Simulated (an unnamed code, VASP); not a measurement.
# Ba4Hf3ZrO12: results and run times by method

The system is a periodic cell of composition Ba4Hf3ZrO12. A run at the r²SCAN level (40 atoms, 1×1×1 shifted k mesh) needed 27 min in VASP, with 1 MPI rank on an Intel Xeon Platinum 8488C (Sapphire Rapids).

Cell: 40 atoms, edges of 8.325 Å, angles of 90°, 14.42 Å³ per atom. Single points with forces and stress, computed with VASP 6.6.1. Settings: plane waves to 520 eV with PAW (Ba_sv, Hf_pv, O, Zr_sv); a 1×1×1 shifted k mesh; no spin polarisation; symmetry off. Each one ran with 1 MPI rank on an Intel Xeon Platinum 8488C (Sapphire Rapids).
- PBEsol: 11 min; gap 4.22 eV, pressure 0.0 GPa, largest force 0.180 eV/Å
- r²SCAN (also fields on a grid): 27 min; gap 4.82 eV, pressure 2.4 GPa, largest force 0.268 eV/Å

No ratio is drawn from the two times, since the runs differ in settings. From PBEsol to r²SCAN the gap goes from 4.22 to 4.82 eV. The time of r²SCAN includes a first step with PBE, which took 8.0 min.

The cell is the same as above. Single point with forces, populations and analysis of states, computed with the unnamed code. Settings: plane waves to 500 eV with PAW; a 1×1×1 shifted k mesh; no spin polarisation; symmetry off. r²SCAN result: gap 4.88 eV, largest force 0.077 eV/Å.

Each step of the r²SCAN (VASP) run was launched with `mpirun -np 1 vasp_std > vasp.out`.

Times are wall-clock times, each measured once on a shared host, where other jobs can slow it. Gaps are read on the k mesh, which can miss the band edges. The 1×1×1 mesh is coarse, and a denser one would cost more. Results belong to these settings; their convergence is not shown here.
